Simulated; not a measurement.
# The cost of calculations on CH7ClOSi2

CH7ClOSi2 (SMILES [SiH3]CO[SiH2]Cl) has 12 atoms, and is taken here as neutral and with spin multiplicity 1. A run at the CCSD(T)/def2-TZVPP level (286 basis functions) finished in 5.1 min, on 4 threads of an Arm Neoverse V1.

Neighbour distances include: Si–Cl 2.06 Å, Si–O 1.63 Å, Si–C 1.89 Å, C–O 1.42 Å. Single points, run with an electronic-structure code. Each run used 4 threads of an Arm Neoverse V1.

| Method | Basis | Energy (hartree) | Correlation energy (hartree) | HOMO–LUMO gap (eV) | Dipole (D) | Wall time | Notes |
| --- | --- | --- | --- | --- | --- | --- | --- |
| PBE-D4 | def2-TZVPP (286 functions) | −1156.25353 | – | 6.47 | 1.09 | 3.7 s | also forces |
| r²SCAN-D4 | def2-TZVPP (286 functions) | −1156.73635 | – | 7.16 | 1.15 | 8.0 s | also forces |
| B3LYP-D4 | def2-TZVPP (286 functions) | −1156.96205 | – | 8.33 | 1.18 | 8.5 s | also forces |
| PBE0-D4 | def2-TZVPP (286 functions) | −1156.35905 | – | 8.75 | – | 5.5 s |  |
| ωB97X-V | def2-TZVPP (286 functions) | −1156.68766 | – | 13.18 | – | 12 s |  |
| B2PLYP | def2-TZVPP (286 functions) | −1156.42158 | – | – | – | 8.5 s | 17 frozen orbitals |
| MP2 | def2-QZVPP (534 functions) | −1155.29100 | −0.91417 | – | – | 34 s | 17 frozen orbitals |
| CCSD(T) | def2-TZVPP (286 functions) | −1155.28285 | −0.94297 | – | – | 5.1 min | 17 frozen orbitals |

On like hardware and at like settings, r²SCAN-D4/def2-TZVPP took about 2.2 times as long as PBE-D4/def2-TZVPP, and B3LYP-D4/def2-TZVPP about 2.3 times. No ratio to PBE-D4/def2-TZVPP is drawn for the other higher levels, since the runs differ in settings.

The CCSD(T)/def2-TZVPP run was launched with `dft run in.yaml --threads 4 --pin off --events-out ev --progress --plain --max-ram 10444MiB`.

Each time is the wall time of a single run on a host shared with other jobs, which makes it rough. The times of the program are those of a development build of December 2026. Unless noted, its times include a search for a lower state from other starts. The results hold for the settings shown, and need not be converged.
